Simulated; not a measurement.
# How long does CCSD(T) take for AlH2SO2?

AlH2SO2 has 6 atoms, and is taken here with a charge of −1 and with spin multiplicity 1. A run at the CCSD(T)/def2-TZVPPD level (213 basis functions) took 87 s, on 2 threads of an Arm Neoverse V2. Every run below took under five minutes.

Neighbour distances include: Al–S 2.41 Å, S–O 1.58 to 1.66 Å, Al–O 1.95 Å, Al–H 1.69 Å. Single points, run with an electronic-structure code. Settings: def2-TZVPPD (213 functions). Hardware for each run: 2 threads of an Arm Neoverse V2.

| Method | Energy (hartree) | Correlation energy (hartree) | HOMO–LUMO gap (eV) | Wall time | Notes |
| --- | --- | --- | --- | --- | --- |
| PBE-D4 | −791.94080 | – | – | 2.4 s |  |
| r²SCAN-D4 | −792.26134 | – | – | 6.0 s |  |
| B3LYP-D4 | −792.43498 | – | – | 3.9 s |  |
| PBE0-D4 | −791.97743 | – | 3.26 | 3.6 s |  |
| ωB97M-V | −792.30773 | – | – | 13 s |  |
| CCSD(T) | −791.22236 | −0.81633 | – | 87 s | 12 frozen orbitals |

With matching settings and hardware, r²SCAN-D4 took about 2.6 times as long as PBE-D4, ωB97M-V about 5.5 times and CCSD(T) about 37 times.

The CCSD(T) run was launched with `dft run in.yaml --threads 2 --pin off --events-out ev --progress --plain --max-ram 4352MiB`.

Each time is the wall time of a single run on a shared host, where other jobs can slow it. The times of the program are those of a development build of December 2026. Unless noted, its times include a search for a lower state from other starts. The results hold for the settings shown, and need not be converged.
